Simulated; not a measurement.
How long does r²SCAN take for BSi2H6OCl?

BSi2H6OCl (SMILES B[SiH2]O[SiH2]Cl) has 11 atoms, and is taken here as neutral and with spin multiplicity 1. A run at the r²SCAN-D4/def2-SVP level (112 basis functions) needed 1.6 s, on 2 threads of an Intel Xeon Platinum 8488C (Sapphire Rapids). Every run below took under ten seconds.

Neighbour distances include: Si–Cl 2.01 Å, Si–O 1.60 to 1.65 Å, B–Si 1.95 Å, Si–H 1.46 to 1.47 Å. Single points, computed with an electronic-structure code. Each one ran with 2 threads of an Intel Xeon Platinum 8488C (Sapphire Rapids).

Method     Basis                     Energy (hartree)  HOMO–LUMO gap (eV)  Wall time  Notes
r²SCAN-D4  def2-SVP (112 functions)  −1142.39441       3.87                1.6 s      no search from other starts
HF         STO-3G (43 functions)     −1127.56053       –                   0.22 s

No ratio is drawn from the two times, since the runs differ in settings.

The r²SCAN-D4/def2-SVP run was launched with:
    dft run input.yaml --threads 2 --pin off --max-ram 4350MiB --events-out events.jsonl --progress --plain --runs-dir runs

Each time is the wall time of a single run on a shared host, where other jobs can slow it. The times of the program are those of a development build of December 2026. Unless noted, its times include a search for a lower state from other starts. Results belong to these settings; their convergence is not shown here.
